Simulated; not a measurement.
# How long does CCSD(T) take for Mg2H6O5?

Mg2H6O5 has 13 atoms, and is taken here as neutral and with spin multiplicity 1. A run at the CCSD(T)/def2-SVP level (136 basis functions) needed 52 s, on 4 threads of an Arm Neoverse V1, building on an earlier run.

Neighbour distances: Mg–Mg 2.55 Å, Mg–O 1.81 to 2.11 Å, Mg–H 2.07 Å, O–H 0.96 to 1.04 Å. Single points, run with an electronic-structure code. Settings: no search from other starts; started from an earlier run. Each run used 4 threads of an Arm Neoverse V1.

| Method | Basis | Energy (hartree) | Correlation energy (hartree) | HOMO–LUMO gap (eV) | Dipole (D) | Wall time | Notes |
| --- | --- | --- | --- | --- | --- | --- | --- |
| BLYP-D4 | def2-TZVP (255 functions) | −780.31113 | – | 2.80 | – | 3.2 s |  |
| PBE-D4 | def2-TZVP (255 functions) | −779.69893 | – | 2.90 | 7.10 | 3.8 s | also forces |
| r²SCAN-D4 | def2-TZVP (255 functions) | −780.11836 | – | 3.74 | – | 6.0 s |  |
| HF | def2-TZVP (255 functions) | −777.46496 | – | 11.35 | – | 3.1 s |  |
| B3LYP-D4 | def2-TZVP (255 functions) | −780.40684 | – | 4.63 | – | 4.8 s |  |
| PBE0-D4 | def2-TZVP (255 functions) | −779.73151 | – | 5.19 | – | 4.8 s |  |
| MP2 | def2-TZVP (255 functions) | −779.11679 | −1.65181 | – | – | 4.7 s | 7 frozen orbitals |
| RPA@PBE | def2-TZVP (255 functions) | −779.86451 | −2.47348 | – | – | 9.0 s | 7 frozen orbitals |
| CCSD(T) | def2-SVP (136 functions) | −777.98098 | −1.11383 | – | – | 52 s | 7 frozen orbitals |

No ratio to PBE-D4/def2-TZVP is drawn for the higher levels, since the runs differ in settings.

The CCSD(T)/def2-SVP run was launched with `dft run in.yaml --threads 4 --pin off --events-out ev --progress --plain --max-ram 4787MiB`.

Each time is the wall time of a single run on a shared host, where other jobs can slow it. The times of the program are those of a development build of December 2026. Results belong to these settings; their convergence is not shown here.
